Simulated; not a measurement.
# Timings for AlSiNHF2: HF and r²SCAN

AlSiNHF2 (SMILES [F][Al]1[NH][Si]1F) has 6 atoms, and is taken here as neutral and with spin multiplicity 2. A run at the r²SCAN-D4/def2-SVP level (83 basis functions) needed 3.0 s, on 2 threads of an Arm Neoverse V1.

Neighbour distances include: Al–Si 2.49 Å, Si–F 1.65 Å, Al–F 1.67 Å, Si–N 1.71 Å. Single points, run with an electronic-structure code. Settings: unrestricted. Each run used 2 threads of an Arm Neoverse V1.

| Method | Basis | Energy (hartree) | Wall time | Notes |
| --- | --- | --- | --- | --- |
| r²SCAN-D4 | def2-SVP (83 functions) | −786.54081 | 3.0 s | no search from other starts |
| HF | STO-3G (34 functions) | −775.01041 | 0.20 s |  |

No ratio is drawn from the two times, since the runs differ in settings.

The r²SCAN-D4/def2-SVP run was launched with `dft run input.yaml --threads 2 --pin off --max-ram 4350MiB --events-out events.jsonl --progress --plain --runs-dir runs`.

Each time is the wall time of a single run on a host shared with other jobs, which makes it rough. The program was a development build of December 2026, and later builds may differ in speed. Unless noted, its times include a search for a lower state from other starts. The results hold for the settings shown, and need not be converged.
